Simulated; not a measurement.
# The cost of calculations on Ag2S

Ag2S has 3 atoms, and is taken here with a charge of −1 and with spin multiplicity 2. A run at the PBE0-D4/def2-TZVPD level (126 basis functions) took 7.5 s, on 4 threads of an Arm Neoverse V2. Every run below took under ten seconds.

Neighbour distances: Ag–Ag 2.98 Å, Ag–S 2.30 Å. Single points, run with an electronic-structure code. Settings: def2-TZVPD (126 functions); unrestricted; core potential. Hardware for each run: 4 threads of an Arm Neoverse V2.

| Method | Energy (hartree) | Wall time | Notes |
| --- | --- | --- | --- |
| PBE-D4 | −692.14247 | 1.6 s | no search from other starts; started from an earlier run |
| r²SCAN-D4 | −692.34915 | 4.1 s | no search from other starts; started from an earlier run |
| PBE0-D4 | −692.12203 | 7.5 s |  |

No ratio to PBE-D4 is drawn for r²SCAN-D4 or PBE0-D4, because of different settings or a start from an earlier run. The highest filled level lies above zero in at least one run, where the extra charge is then held only by the finite basis.

The PBE0-D4 run was launched with `dft run in.yaml --threads 4 --pin off --events-out ev --progress --plain --max-ram 3916MiB`.

Times are wall-clock times, each measured once on a shared host, where other jobs can slow it. The program was a development build of December 2026, and later builds may differ in speed. Unless noted, its times include a search for a lower state from other starts. Results belong to these settings; their convergence is not shown here.
